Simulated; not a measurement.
# How long does HSE06 take for NbZn31S32?

The system is a supercell of composition NbZn31S32 with a charge of +1 per cell. A run at the HSE06 level (64 atoms, 1×1×1 shifted k mesh) finished in 29 s, on one NVIDIA GB200 GPU and 8 threads of an Arm Neoverse V2. Every run below took under a minute.

Cell: 64 atoms, edges of 10.713 Å, angles of 90°, 19.21 Å³ per atom. Single point with forces, populations and analysis of states, computed with an electronic-structure code. Settings: plane waves to 420 eV with PAW; a 1×1×1 shifted k mesh; no spin polarisation; symmetry off. HSE06 took 29 s on one NVIDIA GB200 GPU and 8 threads of an Arm Neoverse V2. Result: gap 1.27 eV, largest force 0.157 eV/Å.

Starting cell: 64 atoms, edges of 10.713 Å, angles of 90°, 19.21 Å³ per atom. Its atoms' positions may differ from those above. Relaxation of the atoms, computed with an electronic-structure code. Further output: populations. Settings: plane waves to 420 eV with PAW; a 1×1×1 shifted k mesh; no spin polarisation; symmetry off. PBEsol took 5.3 s on one NVIDIA GB200 GPU and 8 threads of an Arm Neoverse V2. Result: no gap.

The HSE06 run was launched with `dft run in.yaml --threads 8 --pin off --max-ram 118750MiB --runs-dir r --events-out ev --progress --plain --backend cuda --devices 0, --max-vram 170GiB`.

Times are wall-clock times, each measured once on a host shared with other jobs, which makes it rough. Other jobs may have used the GPU too. The program was a development build of December 2026, and later builds may differ in speed. Gaps lie between the cell's highest filled and lowest empty level on the k mesh. The 1×1×1 mesh is coarse, and a denser one would cost more. The results hold for the settings shown, and need not be converged.
